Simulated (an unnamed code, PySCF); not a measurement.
Timings for C4H9FO: r²SCAN and more

C4H9FO (SMILES CCC(O)CF) has 15 atoms, and is taken here as neutral and with spin multiplicity 1. An NMR calculation at the mPW1PW91/pcJ-1 level (252 basis functions) finished in PySCF.

Neighbour distances include: C–F 1.38 Å, C–O 1.41 Å, C–C 1.52 to 1.54 Å, O–H 0.97 Å. Single points, run with the unnamed code. Each run used 2 threads of an Arm Neoverse V2.

Method     Basis                     Energy (hartree)  Wall time  Notes
r²SCAN-D4  def2-SVP (129 functions)  −332.47022        2.3 s      no search from other starts
HF         STO-3G (39 functions)     −326.73806        0.55 s

No cost ratio is given, since the runs differ in settings.

Another geometry was used too. Neighbour distances include: C–F 1.38 Å, C–O 1.41 Å, C–C 1.52 to 1.53 Å, O–H 0.96 Å. NMR calculation, run with PySCF 2.14.0 (with in-house routines). Settings: pcJ-1 (252 functions); density fitting; continuum solvent, chloroform; mPW1PW91. Result: mean C shielding 132.9 ppm, mean H shielding 29.40 ppm, HOMO–LUMO gap 9.62 eV.

The r²SCAN-D4/def2-SVP run was launched with:
    dft run input.yaml --threads 2 --pin off --max-ram 4350MiB --events-out events.jsonl --progress --plain --runs-dir runs

Times are wall-clock times, each measured once on a shared host, where other jobs can slow it. The unnamed code was a development build of December 2026, and later builds may differ in speed. Unless noted, its times include a search for a lower state from other starts. Results belong to these settings; their convergence is not shown here.
